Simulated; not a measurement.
# The cost of calculations on ZnNHO

ZnNHO (SMILES O=[N][ZnH]) has 4 atoms, and is taken here as neutral and with spin multiplicity 3, which need not be its ground state. A run at the CCSD(T)/def2-TZVPP level (140 basis functions) finished in 57 s, on 2 threads of an Arm Neoverse V1.

Neighbour distances: Zn–N 1.83 Å, N–O 1.21 Å, Zn–H 1.51 Å. Single points, run with an electronic-structure code. Settings: unrestricted. Hardware for each run: 2 threads of an Arm Neoverse V1.
- PBE0 (def2-TZVPD, 137 functions; also forces): 4.2 s; energy −1909.54191 hartree, dipole 2.21 D
- CCSD(T) (def2-TZVPP, 140 functions; 7 frozen orbitals): 57 s; energy −1908.86619 hartree, correlation energy −1.19755 hartree

No cost ratio is given, since the runs differ in settings.

The CCSD(T)/def2-TZVPP run was launched with `dft run input.yaml --threads 2 --pin off --max-ram 4350MiB --events-out events.jsonl --progress --plain --runs-dir runs`.

Each time is the wall time of a single run on a shared host, where other jobs can slow it. The program was a development build of December 2026, and later builds may differ in speed. Unless noted, its times include a search for a lower state from other starts. The results hold for the settings shown, and need not be converged.
